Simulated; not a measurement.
Sn2H4F2 at 2 levels of theory: results, times and hardware

Sn2H4F2 has 8 atoms, and is taken here as neutral and with spin multiplicity 1. A run at the r²SCAN-D4/def2-SVP level (100 basis functions) finished in 1.3 s, on 2 threads of an Intel Xeon Platinum 8488C (Sapphire Rapids). Every run below took under ten seconds.

Neighbour distances: Sn–F 2.15 Å, Sn–H 1.97 Å, F–H 0.98 Å. No bond of normal length joins its 5 pieces, which come within 1.49 Å. Single points, run with an electronic-structure code. Each one ran with 2 threads of an Intel Xeon Platinum 8488C (Sapphire Rapids).

Method     Basis                     Energy (hartree)  Wall time  Notes
r²SCAN-D4  def2-SVP (100 functions)  −630.57751        1.3 s      no search from other starts; core potential
HF         STO-3G (68 functions)     −12124.73665      0.92 s

No cost ratio is given, since the runs differ in settings.

The r²SCAN-D4/def2-SVP run was launched with:
    dft run input.yaml --threads 2 --pin off --max-ram 4350MiB --events-out events.jsonl --progress --plain --runs-dir runs

Times are wall-clock times, each measured once on a host shared with other jobs, which makes it rough. The times of the program are those of a development build of December 2026. Unless noted, its times include a search for a lower state from other starts. Results belong to these settings; their convergence is not shown here.
